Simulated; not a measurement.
# What PBE and CCSD(T) cost for CH5AlMg

CH5AlMg has 8 atoms, and is taken here as neutral and with spin multiplicity 1. A run at the CCSD(T)/def2-TZVPP level (175 basis functions) finished in 44 s, on 2 threads of an Arm Neoverse V1. Every run below took under a minute.

Neighbour distances include: Mg–Al 2.57 Å, Al–C 1.96 Å, Al–H 1.82 Å, Mg–H 1.70 to 1.98 Å. Single points, run with an electronic-structure code. Settings: def2-TZVPP (175 functions). Each one ran with 2 threads of an Arm Neoverse V1.

| Method | Energy (hartree) | Correlation energy (hartree) | HOMO–LUMO gap (eV) | Wall time | Notes |
| --- | --- | --- | --- | --- | --- |
| PBE-D4 | −483.26761 | – | – | 2.1 s |  |
| r²SCAN-D4 | −483.50635 | – | – | 4.1 s |  |
| B3LYP-D4 | −483.64947 | – | – | 2.4 s |  |
| PBE0-D4 | −483.31832 | – | 3.34 | 2.4 s |  |
| ωB97M-V | −483.52282 | – | – | 10 s |  |
| CCSD(T) | −482.79953 | −0.52746 | – | 44 s | 7 frozen orbitals |

At the same numerical settings on the same kind of machine, r²SCAN-D4 took about 2.0 times as long as PBE-D4, ωB97M-V about 4.9 times and CCSD(T) about 21 times.

The CCSD(T) run was launched with `dft run in.yaml --threads 2 --pin off --events-out ev --progress --plain --max-ram 4352MiB`.

Each time is the wall time of a single run on a shared host, where other jobs can slow it. The times of the program are those of a development build of December 2026. Unless noted, its times include a search for a lower state from other starts. The results hold for the settings shown, and need not be converged.
